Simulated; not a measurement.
# How long does HSE06 take for MgCd3O4?

The system is a periodic cell of composition MgCd3O4. A run at the HSE06+SOC level (128 atoms, 1×1×1 k mesh) finished in 13 min, on one NVIDIA GB200 GPU and 8 threads of an Arm Neoverse V2.

Cell: 128 atoms, space group P1, edges of 12.995 Å, angles of 60°, 12.12 Å³ per atom. Single point with forces, populations and analysis of states, run with an electronic-structure code. Settings: plane waves to 420 eV with PAW; a 1×1×1 k mesh; noncollinear spin. HSE06+SOC took 13 min on one NVIDIA GB200 GPU and 8 threads of an Arm Neoverse V2. Result: gap 1.39 eV, largest force 0.104 eV/Å.

Starting cell: 128 atoms, space group P1, edges of 12.930 Å, angles of 60°, 11.94 Å³ per atom. Relaxation of the atoms and part of the cell, computed with an electronic-structure code. Further output: populations. Settings: plane waves to 420 eV with PAW; a 1×1×1 shifted k mesh; no spin polarisation. PBEsol took 10 s on one NVIDIA GB200 GPU and 8 threads of an Arm Neoverse V2. Result: relaxed volume 12.12 Å³/atom, gap 1.37 eV.

The HSE06+SOC run was launched with `dft run in.yaml --threads 8 --pin off --max-ram 118750MiB --runs-dir r --events-out ev --progress --plain --backend cuda --devices 0, --max-vram 170GiB`.

Times are wall-clock times, each measured once on a shared host, where other jobs can slow it. Other jobs may have used the GPU too. The times of the program are those of a development build of December 2026. With spin, its times can include a search for a lower state. Gaps are read on the k mesh, which can miss the band edges. The results hold for the settings shown, and need not be converged.
